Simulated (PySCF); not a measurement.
# How long does CAM-B3LYP take for HfOF?

HfOF has 3 atoms, and is taken here with a charge of +1 and with spin multiplicity 1. A run at the CAM-B3LYP level (60 basis functions) finished in 2.3 s in PySCF, on 2 threads of an AMD EPYC 7R43 (Zen 3), building on an earlier run. Every run below took under ten seconds.

Neighbour distances: Hf–F 1.87 Å, Hf–O 1.71 Å. Single points with forces, run with PySCF 2.14.0. Settings: Hf def2-SVP with ECP60, O def2-SVP, F def2-SVP (60 functions); density fitting; started from an earlier run. Hardware for each run: 2 threads of an AMD EPYC 7R43 (Zen 3).
- revPBE: 2.4 s; energy −222.74186 hartree, HOMO–LUMO gap 3.11 eV
- CAM-B3LYP: 2.3 s; energy −222.63318 hartree, HOMO–LUMO gap 7.63 eV

No cost ratio is given, because of a start from an earlier run.

The CAM-B3LYP run was launched with `OMP_NUM_THREADS=2 python run.py`.

Each time is the wall time of a single run on a shared host, where other jobs can slow it. The results hold for the settings shown, and need not be converged.
